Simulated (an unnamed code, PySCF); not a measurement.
# Timings for C3H8BCl: PBE, MP2 and more

C3H8BCl (SMILES BCC(C)Cl) has 13 atoms, and is taken here as neutral and with spin multiplicity 1.

Neighbour distances include: C–Cl 1.81 Å, C–C 1.51 to 1.52 Å, B–C 1.56 Å, C–H 1.10 to 1.11 Å. NMR calculations, computed with PySCF 2.14.0 (with in-house routines). Settings: pcSseg-2 (299 functions); density fitting. Hardware for each run: 1 thread of an Arm Neoverse V1.

| Method | Mean C shielding (ppm) | Mean H shielding (ppm) | HOMO–LUMO gap (eV) | Wall time |
| --- | --- | --- | --- | --- |
| KT3 | 132.3 | 27.84 | 4.43 | 53 s |
| PBE | 127.6 | 27.50 | 4.21 | 50 s |
| B3LYP | 128.9 | 27.87 | 6.13 | 33 s |
| B97-2 | 135.2 | 27.88 | 6.39 | 35 s |
| PBE0 | 135.2 | 27.69 | 6.63 | 34 s |

At the same numerical settings on the same kind of machine, PBE0 took about 0.68 times as long as PBE. A ratio under one can come from fewer iterations or a quieter host.

Another geometry was used too. Neighbour distances include: C–Cl 1.83 Å, C–C 1.52 Å, B–C 1.56 Å, C–H 1.10 to 1.11 Å. Single points, computed with the unnamed code. Each one ran with 2 threads of an Intel Xeon 6975P-C (Granite Rapids).

| Method | Basis | Energy (hartree) | Correlation energy (hartree) | Notes |
| --- | --- | --- | --- | --- |
| MP2 | def2-TZVPP (278 functions) | −603.31170 | −0.81610 | 9 frozen orbitals |
| CCSD(T) | def2-SVP (114 functions) | −602.91646 | −0.73470 | 9 frozen orbitals |

Another geometry was used too. Neighbour distances include: C–Cl 1.81 Å, C–C 1.52 Å, B–C 1.57 Å, C–H 1.09 to 1.10 Å. Single point, run with the unnamed code. Settings: def2-SVP (114 functions); no search from other starts; r²SCAN-D4 on 2 threads of an Intel Xeon 6975P-C (Granite Rapids). Result: energy −603.78674 hartree, HOMO–LUMO gap 4.74 eV.

The MP2/def2-TZVPP run was launched with `dft run input.yaml --threads 2 --pin off --max-ram 5220MiB --events-out events.jsonl --progress --plain --runs-dir runs`.

Each time is the wall time of a single run on a shared host, where other jobs can slow it. The unnamed code was a development build of December 2026. The results hold for the settings shown, and need not be converged.
